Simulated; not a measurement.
# Timings for InSiH7O: r²SCAN, CCSD(T) and more

InSiH7O (SMILES [OH2+][InH2-][SiH3]) has 10 atoms, and is taken here as neutral and with spin multiplicity 1. A run at the CCSD(T)/def2-SVP level (93 basis functions) took 4.2 s, on 2 threads of an Arm Neoverse V2. Every run below took under ten seconds.

Neighbour distances include: In–Si 2.58 Å, In–O 2.42 Å, In–H 1.75 Å, Si–H 1.50 Å. Single points, run with an electronic-structure code. Settings: core potential. Hardware for each run: 2 threads of an Arm Neoverse V2.

| Method | Basis | Energy (hartree) | Correlation energy (hartree) | Wall time | Notes |
| --- | --- | --- | --- | --- | --- |
| MP2 | def2-TZVPP (221 functions) | −557.80448 | −0.69436 | 3.3 s | 10 frozen orbitals |
| CCSD(T) | def2-SVP (93 functions) | −557.37325 | −0.46846 | 4.2 s | 10 frozen orbitals |

No ratio is drawn from the two times, since the runs differ in settings.

Another geometry was used too. Neighbour distances include: In–Si 2.57 Å, In–O 2.50 Å, In–H 1.77 Å, Si–H 1.47 Å. Single point, run with an electronic-structure code. Settings: def2-SVP (93 functions); no search from other starts; core potential. r²SCAN-D4 took 1.5 s on 2 threads of an Arm Neoverse V2. Result: energy −558.87892 hartree, HOMO–LUMO gap 4.93 eV.

The CCSD(T)/def2-SVP run was launched with `dft run input.yaml --threads 2 --pin off --max-ram 5220MiB --events-out events.jsonl --progress --plain --runs-dir runs`.

Times are wall-clock times, each measured once on a shared host, where other jobs can slow it. The times of the program are those of a development build of December 2026. Unless noted, its times include a search for a lower state from other starts. Results belong to these settings; their convergence is not shown here.
